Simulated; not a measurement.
The cost of calculations on CH7AsSi

CH7AsSi (SMILES [SiH3]C[AsH2]) has 10 atoms, and is taken here as neutral and with spin multiplicity 3, which need not be its ground state. A run at the r²SCAN-D4/def2-SVP level (99 basis functions) finished in 4.8 s, on 2 threads of an Arm Neoverse V1. Every run below took under a minute.

Neighbour distances include: C–As 1.98 Å, Si–C 1.90 Å, As–H 1.50 Å, Si–H 1.47 Å. Single point, run with an electronic-structure code. Settings: def2-SVP (99 functions); unrestricted; no search from other starts. r²SCAN-D4 took 4.8 s on 2 threads of an Arm Neoverse V1. Result: energy −2567.01509 hartree.

Another geometry was used too. Neighbour distances include: C–As 1.98 Å, Si–C 1.87 Å, As–H 1.53 Å, Si–H 1.49 Å. Single point, run with an electronic-structure code. Settings: def2-TZVP (158 functions); restricted open-shell. LDA took 18 s on 2 threads of an Arm Neoverse V1. Result: energy −2562.62794 hartree.

The r²SCAN-D4/def2-SVP run was launched with:
    dft run input.yaml --threads 2 --pin off --max-ram 4350MiB --events-out events.jsonl --progress --plain --runs-dir runs

Each time is the wall time of a single run on a host shared with other jobs, which makes it rough. The program was a development build of December 2026, and later builds may differ in speed. Unless noted, its times include a search for a lower state from other starts. The results hold for the settings shown, and need not be converged.
